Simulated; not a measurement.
# Timings for CH3Si2: PBE, CCSD(T) and more

CH3Si2 has 6 atoms, and is taken here with a charge of +1 and with spin multiplicity 1. A run at the CCSD(T)/def2-TZVPP level (157 basis functions) finished in 10 s, on 2 threads of an Arm Neoverse V2. Every run below took under a minute.

Neighbour distances: Si–C 1.63 to 1.72 Å, Si–H 1.47 to 1.48 Å. Single points, run with an electronic-structure code. Settings: def2-TZVPP (157 functions). Each one ran with 2 threads of an Arm Neoverse V2.

| Method | Energy (hartree) | Correlation energy (hartree) | HOMO–LUMO gap (eV) | Wall time | Notes |
| --- | --- | --- | --- | --- | --- |
| PBE-D4 | −618.15499 | – | – | 1.2 s |  |
| r²SCAN-D4 | −618.42006 | – | – | 2.6 s |  |
| B3LYP-D4 | −618.55147 | – | – | 1.6 s |  |
| PBE0-D4 | −618.20332 | – | 4.45 | 1.5 s |  |
| ωB97M-V | −618.43685 | – | – | 5.0 s |  |
| CCSD(T) | −617.51907 | −0.41542 | – | 10 s | 11 frozen orbitals |

At the same numerical settings on the same kind of machine, r²SCAN-D4 took about 2.1 times as long as PBE-D4, ωB97M-V about 4.0 times and CCSD(T) about 8.0 times.

The CCSD(T) run was launched with `dft run in.yaml --threads 2 --pin off --events-out ev --progress --plain --max-ram 4352MiB`.

Times are wall-clock times, each measured once on a shared host, where other jobs can slow it. The times of the program are those of a development build of December 2026. Unless noted, its times include a search for a lower state from other starts. The results hold for the settings shown, and need not be converged.
